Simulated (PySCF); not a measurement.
# What revPBE and TPSSh cost for LrH4

LrH4 has 5 atoms, and is taken here with a charge of −1 and with spin multiplicity 1. A run at the TPSSh level (107 basis functions) took 7.4 s in PySCF, on 2 threads of an Arm Neoverse V1, building on an earlier run.

Neighbour distances: Lr–H 2.03 Å. Single points with forces, run with PySCF 2.14.0. Settings: Lr Stuttgart RSC 1997 with ECP60, H def2-SVP (107 functions); density fitting; started from an earlier run. Each one ran with 2 threads of an Arm Neoverse V1.

| Method | Energy (hartree) | HOMO–LUMO gap (eV) | Wall time |
| --- | --- | --- | --- |
| revPBE | −1011.59927 | 3.41 | 6.9 s |
| TPSSh | −1010.98019 | 4.29 | 7.4 s |

No cost ratio is given, because of a start from an earlier run.

The TPSSh run was launched with `OMP_NUM_THREADS=2 python run.py`.

Times are wall-clock times, each measured once on a shared host, where other jobs can slow it. The results hold for the settings shown, and need not be converged.
